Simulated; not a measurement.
# Si2H5O at 6 levels of theory: results, times and hardware

Si2H5O has 8 atoms, and is taken here with a charge of +1 and with spin multiplicity 1. A run at the CCSD(T)/def2-TZVPP level (185 basis functions) finished in 34 s, on 2 threads of an Arm Neoverse V1. Every run below took under a minute.

Neighbour distances: Si–O 1.56 Å, Si–H 1.47 to 1.56 Å, O–H 0.96 Å. No bond of normal length joins SiHO and SiH4, which come within 1.92 Å. Single points, run with an electronic-structure code. Settings: def2-TZVPP (185 functions). Each one ran with 2 threads of an Arm Neoverse V1.
- PBE-D4: 1.9 s; energy −656.60289 hartree
- r²SCAN-D4: 4.0 s; energy −656.88753 hartree
- B3LYP-D4: 2.7 s; energy −657.04424 hartree
- PBE0-D4: 2.4 s; energy −656.65592 hartree, HOMO–LUMO gap 6.21 eV
- ωB97M-V: 7.5 s; energy −656.91403 hartree
- CCSD(T) (11 frozen orbitals): 34 s; energy −655.96037 hartree, correlation energy −0.52014 hartree

With matching settings and hardware, r²SCAN-D4 took about 2.1 times as long as PBE-D4, ωB97M-V about 3.9 times and CCSD(T) about 18 times.

The CCSD(T) run was launched with `dft run in.yaml --threads 2 --pin off --events-out ev --progress --plain --max-ram 4352MiB`.

Each time is the wall time of a single run on a shared host, where other jobs can slow it. The times of the program are those of a development build of December 2026. Unless noted, its times include a search for a lower state from other starts. The results hold for the settings shown, and need not be converged.
